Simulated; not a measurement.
# The cost of calculations on MgAg2SnTe4

The system is a crystal of composition MgAg2SnTe4. A run at the r²SCAN level (8 atoms, 6×6×6 k mesh) took 58 s, on 2 threads of an Arm Neoverse V1.

Cell: 8 atoms, space group I-42m, edges of 7.937 Å, angles of 132.2°, 132.2° and 70°, 33.66 Å³ per atom. Single points with forces and stress, run with an electronic-structure code. Settings: a 6×6×6 k mesh; no spin polarisation. Each run used 2 threads of an Arm Neoverse V1.

| Method | Basis | Gap (eV) | Pressure (GPa) | Largest force (eV/Å) | Wall time | Notes |
| --- | --- | --- | --- | --- | --- | --- |
| PBE | PAW, 420 eV | 0.08 | 1.1 | 0.155 | 40 s | also bands on a path |
| r²SCAN | PAW, 500 eV | 0.40 | 0.0 | 0.003 | 58 s |  |

No ratio is drawn from the two times, since the runs differ in settings.

The r²SCAN run was launched with `dft run input.yaml --threads 2 --pin off --max-ram 3686MiB --backend cpu --events-out ev --progress --plain --runs-dir out`.

Each time is the wall time of a single run on a host shared with other jobs, which makes it rough. The program was a development build of December 2026, and later builds may differ in speed. Gaps are read on the k mesh, which can miss the band edges. Results belong to these settings; their convergence is not shown here.
